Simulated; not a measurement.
# CH2GeOSn: results and run times by method

CH2GeOSn has 6 atoms, and is taken here as neutral and with spin multiplicity 1. A run at the r²SCAN-D4/def2-SVP level (96 basis functions) finished in 3.6 s, on 1 thread of an Arm Neoverse V1. Every run below took under ten seconds.

Neighbour distances include: Sn–C 2.13 Å, Ge–O 1.62 Å, C–O 1.34 Å, Sn–H 1.79 Å. Single points, computed with an electronic-structure code. Each run used 1 thread of an Arm Neoverse V1.
- r²SCAN-D4 (def2-SVP, 96 functions; no search from other starts; core potential): 3.6 s; energy −2405.39630 hartree
- HF (STO-3G, 57 functions): 1.5 s; energy −8127.29201 hartree

No ratio is drawn from the two times, since the runs differ in settings.

The r²SCAN-D4/def2-SVP run was launched with `dft run input.yaml --threads 1 --pin off --max-ram 2610MiB --events-out events.jsonl --progress --plain --runs-dir runs`.

Each time is the wall time of a single run on a host shared with other jobs, which makes it rough. The times of the program are those of a development build of December 2026. Unless noted, its times include a search for a lower state from other starts. The results hold for the settings shown, and need not be converged.
